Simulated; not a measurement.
# What PBE and r²SCAN cost for Mg2Cd3S5

The system is a crystal of composition Mg2Cd3S5. A run at the r²SCAN level (10 atoms, 10×10×10 k mesh) finished in 3.7 min, on 4 threads of an Arm Neoverse V1. Every run below took under five minutes.

Cell: 10 atoms, space group I4/mmm, edges of 13.795 Å, angles of 164.1°, 164.1° and 22.6°, 19.71 Å³ per atom. Single points with forces, stress, bands on a path, DOS, Bader charges and populations, run with an electronic-structure code. Settings: a 10×10×10 k mesh; no spin polarisation. Hardware for each run: 4 threads of an Arm Neoverse V1.
- PBE (plane waves to 420 eV with PAW; also fields on a grid): 2.7 min; gap 0.73 eV, pressure 0.0 GPa, largest force 0.002 eV/Å
- r²SCAN (plane waves to 500 eV with PAW): 3.7 min; gap 1.23 eV, pressure −1.5 GPa, largest force 0.028 eV/Å

No cost ratio is given, since the runs differ in settings.

The r²SCAN run was launched with `dft run input.yaml --threads 4 --pin off --max-ram 8192MiB --backend cpu --events-out ev --progress --plain --runs-dir out`.

Each time is the wall time of a single run on a shared host, where other jobs can slow it. The times of the program are those of a development build of December 2026. Gaps are read on the k mesh, which can miss the band edges. The results hold for the settings shown, and need not be converged.
